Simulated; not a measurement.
# How long does r²SCAN take for C5H9ClS?

C5H9ClS (SMILES CCC(C=S)CCl) has 16 atoms, and is taken here as neutral and with spin multiplicity 1. A run at the r²SCAN-D4/def2-SVP level (151 basis functions) took 3.3 s, on 4 threads of an Arm Neoverse V1. Every run below took under ten seconds.

Neighbour distances: C–Cl 1.78 Å, C–S 1.61 Å, C–C 1.49 to 1.54 Å, C–H 1.09 to 1.10 Å. Single points, run with an electronic-structure code. Each one ran with 4 threads of an Arm Neoverse V1.

| Method | Basis | Energy (hartree) | Wall time | Notes |
| --- | --- | --- | --- | --- |
| r²SCAN-D4 | def2-SVP (151 functions) | −1053.73279 | 3.3 s | no search from other starts |
| HF | STO-3G (52 functions) | −1039.99192 | 0.35 s |  |

No ratio is drawn from the two times, since the runs differ in settings.

The r²SCAN-D4/def2-SVP run was launched with `dft run input.yaml --threads 4 --pin off --max-ram 7830MiB --events-out events.jsonl --progress --plain --runs-dir runs`.

Each time is the wall time of a single run on a host shared with other jobs, which makes it rough. The program was a development build of December 2026, and later builds may differ in speed. Unless noted, its times include a search for a lower state from other starts. The results hold for the settings shown, and need not be converged.
